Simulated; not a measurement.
# The cost of calculations on Ag3Sb2

The system is a crystal of composition Ag3Sb2. A run at the r²SCAN level (5 atoms, 12×12×12 k mesh) took 3.6 min, on 1 thread of an Arm Neoverse N1.

Cell: 5 atoms, space group I4/mmm, edges of 8.027 Å, angles of 152.7°, 152.7° and 39.1°, 21.79 Å³ per atom. Single points with forces and stress, run with an electronic-structure code. Settings: a 12×12×12 k mesh; no spin polarisation. Hardware for each run: 1 thread of an Arm Neoverse N1.

| Method | Basis | Gap (eV) | Pressure (GPa) | Largest force (eV/Å) | Wall time | Notes |
| --- | --- | --- | --- | --- | --- | --- |
| PBE | PAW, 420 eV | none | 0.0 | 0.003 | 6.1 min | also bands on a path, DOS, Bader charges, populations and fields on a grid |
| r²SCAN | PAW, 500 eV | none | −1.3 | 0.067 | 3.6 min |  |

No ratio is drawn from the two times, since the runs differ in settings.

The r²SCAN run was launched with `dft run input.yaml --threads 1 --pin off --max-ram 2560MiB --backend cpu --events-out ev --progress --plain --runs-dir out`.

Each time is the wall time of a single run on a host shared with other jobs, which makes it rough. The program was a development build of December 2026, and later builds may differ in speed. The results hold for the settings shown, and need not be converged.
